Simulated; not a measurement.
# How long does ωB97X-V take for Mg11MnS11Br2?

Mg11MnS11Br2 has 25 atoms, and is taken here with a charge of +1 and with spin multiplicity 1. A run at the ωB97X-V/def2-mTZVPP level (556 basis functions) took 44 s, on one NVIDIA H100 GPU and 2 threads of an AMD EPYC 7R13 (Zen 3). Every run below took under a minute.

Neighbour distances include: Mg–Br 2.52 to 2.69 Å, Mn–S 2.41 to 2.47 Å, Mg–Mn 3.03 to 3.43 Å, Mg–S 2.32 to 3.01 Å. Single point with forces, computed with an electronic-structure code. Settings: 6-31G* (494 functions); density fitting. r²SCAN0 took 51 s on one NVIDIA H100 GPU and 2 threads of an AMD EPYC 7R13 (Zen 3). Result: energy −12879.78267 hartree.

Another geometry was used too. Neighbour distances include: Mg–Br 2.56 to 2.70 Å, Mn–S 2.36 to 2.46 Å, Mg–Mn 3.05 to 3.44 Å, Mg–S 2.30 to 3.07 Å. The geometry need not be a minimum. Single point with forces, run with an electronic-structure code. Settings: def2-mTZVPP (556 functions); density fitting. ωB97X-V took 44 s on one NVIDIA H100 GPU and 2 threads of an AMD EPYC 7R13 (Zen 3). Result: energy −12879.91146 hartree.

The ωB97X-V/def2-mTZVPP run was launched with `dft run in.yaml --threads 2 --pin off --events-out ev --progress --plain --max-ram 32768MiB --backend cuda --devices 0, --max-vram 18GiB`.

Each time is the wall time of a single run on a host shared with other jobs, which makes it rough. Other jobs may have used the GPU too. The times of the program are those of a development build of December 2026. Unless noted, its times include a search for a lower state from other starts. Results belong to these settings; their convergence is not shown here.
